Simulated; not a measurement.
CH3BN2: results and run times by method

CH3BN2 has 7 atoms, and is taken here with a charge of +1 and with spin multiplicity 2. A run at the CCSD(T)/def2-TZVPP level (166 basis functions) finished in 96 s, on 2 threads of an Arm Neoverse V1.

Neighbour distances include: C–N 1.30 Å, B–N 1.38 to 1.45 Å, B–C 1.45 Å, N–H 1.00 to 1.01 Å. Single points, computed with an electronic-structure code. Settings: unrestricted. Each run used 2 threads of an Arm Neoverse V1.

Method     Basis                       Energy (hartree)  Correlation energy (hartree)  Wall time  Notes
PBE-D4     def2-TZVPP (166 functions)  −173.77562        –                             5.5 s
r²SCAN-D4  def2-TZVPP (166 functions)  −173.89083        –                             8.0 s
B3LYP-D4   def2-TZVPP (166 functions)  −173.99795        –                             4.5 s
PBE0-D4    def2-TZVPP (166 functions)  −173.78133        –                             4.0 s
ωB97M-V    def2-TZVPP (166 functions)  −173.92517        –                             11 s
B2PLYP     def2-TZVPP (166 functions)  −173.84657        –                             7.0 s      4 frozen orbitals
MP2        def2-QZVPP (318 functions)  −173.61142        −0.64507                      29 s       4 frozen orbitals
CCSD(T)    def2-TZVPP (166 functions)  −173.61968        −0.66101                      96 s       4 frozen orbitals

No ratio to PBE-D4/def2-TZVPP is drawn for the higher levels, because of different settings or searches for a lower state.

The CCSD(T)/def2-TZVPP run was launched with:
    dft run in.yaml --threads 2 --pin off --events-out ev --progress --plain --max-ram 4352MiB

Each time is the wall time of a single run on a host shared with other jobs, which makes it rough. The times of the program are those of a development build of December 2026. Unless noted, its times include a search for a lower state from other starts. Results belong to these settings; their convergence is not shown here.
